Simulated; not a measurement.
How long does CCSD(T) take for Si2NH3?

Si2NH3 (SMILES N1[SiH][SiH-]1) has 6 atoms, and is taken here with a charge of −1 and with spin multiplicity 2. A run at the CCSD(T)/def2-SVPD level (92 basis functions) needed 9.6 s, on 2 threads of an Arm Neoverse V2.

Neighbour distances: Si–Si 2.47 Å, Si–N 1.80 to 1.85 Å, Si–H 1.55 Å, N–H 1.02 Å. Single points, computed with an electronic-structure code. Settings: unrestricted. Each one ran with 2 threads of an Arm Neoverse V2.

Method   Basis                        Energy (hartree)  Correlation energy (hartree)  Wall time  Notes
MP2      def2-TZVPPD (184 functions)  −634.49791        −0.44193                      5.7 s      11 frozen orbitals
CCSD(T)  def2-SVPD (92 functions)     −634.22081        −0.43234                      9.6 s      11 frozen orbitals

No ratio is drawn from the two times, since the runs differ in settings.

Another geometry was used too. Neighbour distances: Si–Si 2.25 Å, Si–N 1.78 to 1.82 Å, Si–H 1.55 to 1.58 Å, N–H 1.02 Å. Single point, computed with an electronic-structure code. Settings: def2-SVPD (92 functions); unrestricted; no search from other starts. r²SCAN-D4 took 3.3 s on 2 threads of an Arm Neoverse V2. Result: energy −635.21050 hartree.

The highest filled level lies above zero in at least one run, where the extra charge is then held only by the finite basis.

The CCSD(T)/def2-SVPD run was launched with:
    dft run input.yaml --threads 2 --pin off --max-ram 4350MiB --events-out events.jsonl --progress --plain --runs-dir runs

Times are wall-clock times, each measured once on a shared host, where other jobs can slow it. The program was a development build of December 2026, and later builds may differ in speed. Unless noted, its times include a search for a lower state from other starts. Results belong to these settings; their convergence is not shown here.
